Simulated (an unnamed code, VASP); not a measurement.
# As3P13: results and run times by method

The system is a periodic cell of composition As3P13. A run at the HSE06 level (16 atoms, 2×2×2 k mesh) took 66 s in the unnamed code, on 4 threads of an Intel Xeon Platinum 8488C (Sapphire Rapids).

Cell: 16 atoms, space group P1, edges of 6.873, 6.909 and 7.249 Å, angles of 68.7°, 68.9° and 75.7°, 18.52 Å³ per atom. Single points with bands on a path, computed with the unnamed code. Settings: no spin polarisation. Each one ran with 4 threads of an Intel Xeon Platinum 8488C (Sapphire Rapids).
- PBE-D3(BJ) (plane waves to 420 eV with PAW; 2×2×2 mesh; also forces and stress): 2.9 s; no gap, pressure −0.2 GPa, largest force 0.079 eV/Å
- r²SCAN (plane waves to 500 eV with PAW; 6×6×6 mesh; also forces, stress and fields on a grid): 90 s; gap 0.15 eV, pressure 2.5 GPa, largest force 0.460 eV/Å
- HSE06 (plane waves to 420 eV with PAW; 2×2×2 mesh; also fields on a grid): 66 s; gap 0.50 eV

No ratio to PBE-D3(BJ) is drawn for r²SCAN or HSE06, since the runs differ in settings. HSE06 gives a gap of 0.50 eV where PBE-D3(BJ) gives none.

The cell is the same as above. Single points with forces and stress, computed with VASP 6.6.1. Settings: plane waves to 520 eV with PAW (As, P); no spin polarisation.
- PBE-D3(BJ) (6×6×6 mesh): no gap, pressure −0.2 GPa, largest force 0.059 eV/Å
- HSE06 (2×2×2 mesh; PRECFOCK = Fast): gap 0.49 eV, pressure 0.1 GPa, largest force 0.468 eV/Å

The HSE06 (unnamed code) run was launched with `dft run input.yaml --threads 4 --pin off --max-ram 10240MiB --backend cpu --events-out ev --progress --plain --runs-dir out`.

Times are wall-clock times, each measured once on a shared host, where other jobs can slow it. The unnamed code was a development build of December 2026, and later builds may differ in speed. Gaps are read on the k mesh, which can miss the band edges. The 2×2×2 mesh is coarse, and a denser one would cost more. The results hold for the settings shown, and need not be converged.
